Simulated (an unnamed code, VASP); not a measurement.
Ru8Al7: results and run times by method

The system is a slab of composition Ru8Al7. A run at the r²SCAN level (15 atoms, 9×9×1 k mesh) took 46 min in VASP, with 1 MPI rank on an AMD EPYC (Zen 5).

Cell: 15 atoms, edges of 4.218, 4.218 and 27.054 Å, angles of 90°, 90° and 120°. Single point with forces, stress and fields on a grid, computed with VASP 6.6.1. Settings: plane waves to 520 eV with PAW (Al, Ru_pv); a 9×9×1 k mesh; no spin polarisation. r²SCAN took 46 min with 1 MPI rank on an AMD EPYC (Zen 5). Result: no gap, largest force 0.013 eV/Å.

The time of r²SCAN includes a first step with PBE, which took 11 min.

Starting cell: 15 atoms, edges of 4.218, 4.218 and 27.054 Å, angles of 90°, 90° and 120°. Its atoms' positions may differ from those above. Relaxation of the atoms, computed with the unnamed code. Further output: fields on a grid. Settings: plane waves to 500 eV with PAW; a 9×9×1 k mesh; no spin polarisation; r²SCAN. Result: no gap.

Another structure of this composition: 15 atoms, edges of 4.231, 4.231 and 30.090 Å, angles of 90°, 90° and 120°. Single point with forces and stress, computed with VASP 6.6.1. Settings: plane waves to 520 eV with PAW (Al, Ru_pv); an 18×18×1 k mesh; no spin polarisation. PBE took 59 min with 1 MPI rank on an AMD EPYC (Zen 5). Result: no gap, largest force 1.016 eV/Å.

The forces show that the atoms are well away from equilibrium.

Each step of the r²SCAN (VASP) run was launched with:
    mpirun -np 1 vasp_std > vasp.out

Each time is the wall time of a single run on a host shared with other jobs, which makes it rough. The unnamed code was a development build of December 2026. The results hold for the settings shown, and need not be converged.
